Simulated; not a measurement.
# What PBE0 and CCSD(T) cost for SnSi2H4F

SnSi2H4F has 8 atoms, and is taken here with a charge of +1 and with spin multiplicity 1. A run at the CCSD(T)/def2-SVP level (96 basis functions) needed 23 s, on 1 thread of an Arm Neoverse N1.

Neighbour distances include: Sn–Si 2.71 Å, Sn–F 2.29 Å, Si–Si 2.35 Å, Si–F 1.75 Å. Single points, computed with an electronic-structure code. Settings: core potential. Hardware for each run: 1 thread of an Arm Neoverse N1.

| Method | Basis | Energy (hartree) | Correlation energy (hartree) | HOMO–LUMO gap (eV) | Wall time | Notes |
| --- | --- | --- | --- | --- | --- | --- |
| PBE0 | def2-TZVPD (218 functions) | −895.05080 | – | 3.06 | 30 s | also forces |
| MP2 | def2-TZVPP (221 functions) | −893.63666 | −0.77108 | – | 23 s | 15 frozen orbitals |
| CCSD(T) | def2-SVP (96 functions) | −893.04039 | −0.51232 | – | 23 s | 15 frozen orbitals |

No ratio to PBE0/def2-TZVPD is drawn for MP2/def2-TZVPP or CCSD(T)/def2-SVP, since the runs differ in settings.

The CCSD(T)/def2-SVP run was launched with `dft run input.yaml --threads 1 --pin off --max-ram 2610MiB --events-out events.jsonl --progress --plain --runs-dir runs`.

Times are wall-clock times, each measured once on a host shared with other jobs, which makes it rough. The times of the program are those of a development build of December 2026. Unless noted, its times include a search for a lower state from other starts. The results hold for the settings shown, and need not be converged.
